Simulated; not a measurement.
How long does CCSD(T) take for C2H7FSSi?

C2H7FSSi (SMILES CC[SiH](F)S) has 12 atoms, and is taken here as neutral and with spin multiplicity 1. A run at the CCSD(T)/def2-TZVPP level (275 basis functions) needed 3.8 min, on 4 threads of an Arm Neoverse V2. Every run below took under five minutes.

Neighbour distances include: Si–S 2.12 Å, Si–F 1.60 Å, Si–C 1.86 Å, C–C 1.53 Å. Single points, computed with an electronic-structure code. Each one ran with 4 threads of an Arm Neoverse V2.

Method      Basis                       Energy (hartree)  Correlation energy (hartree)  HOMO–LUMO gap (eV)  Dipole (D)  Wall time  Notes
BLYP-D4     def2-TZVPP (275 functions)  −868.11345        –                             5.79                –           2.4 s
revPBE-D4   def2-TZVPP (275 functions)  −867.99102        –                             5.93                –           2.4 s
B97M-V      def2-TZVPP (275 functions)  −867.95374        –                             6.48                –           11 s
r²SCAN-D4   def2-TZVPP (275 functions)  −868.01944        –                             6.58                2.13        6.0 s      also forces
HSE06-D4    def2-TZVPP (275 functions)  −867.68902        –                             7.30                –           4.0 s
PBE0-D4     def2-TZVPP (275 functions)  −867.71285        –                             8.08                –           3.7 s
r²SCANh-D4  def2-TZVPP (275 functions)  −868.00876        –                             7.37                –           6.5 s
B2PLYP      def2-TZVPP (275 functions)  −867.78325        –                             –                   –           6.5 s      13 frozen orbitals
MP2         def2-QZVPP (521 functions)  −866.93026        −0.97446                      –                   –           27 s       13 frozen orbitals
RPA@PBE     def2-TZVPP (275 functions)  −867.36461        −1.49904                      –                   –           6.5 s      13 frozen orbitals
CCSD(T)     def2-TZVPP (275 functions)  −866.91756        −0.99087                      –                   –           3.8 min    13 frozen orbitals

At the same numerical settings on the same kind of machine, B2PLYP/def2-TZVPP took about 2.7 times as long as BLYP-D4/def2-TZVPP, RPA@PBE/def2-TZVPP about 2.7 times and CCSD(T)/def2-TZVPP about 96 times. No ratio to BLYP-D4/def2-TZVPP is drawn for r²SCAN-D4/def2-TZVPP or MP2/def2-QZVPP, since the runs differ in settings.

The CCSD(T)/def2-TZVPP run was launched with:
    dft run in.yaml --threads 4 --pin off --events-out ev --progress --plain --max-ram 10444MiB

Times are wall-clock times, each measured once on a shared host, where other jobs can slow it. The program was a development build of December 2026, and later builds may differ in speed. Unless noted, its times include a search for a lower state from other starts. The results hold for the settings shown, and need not be converged.
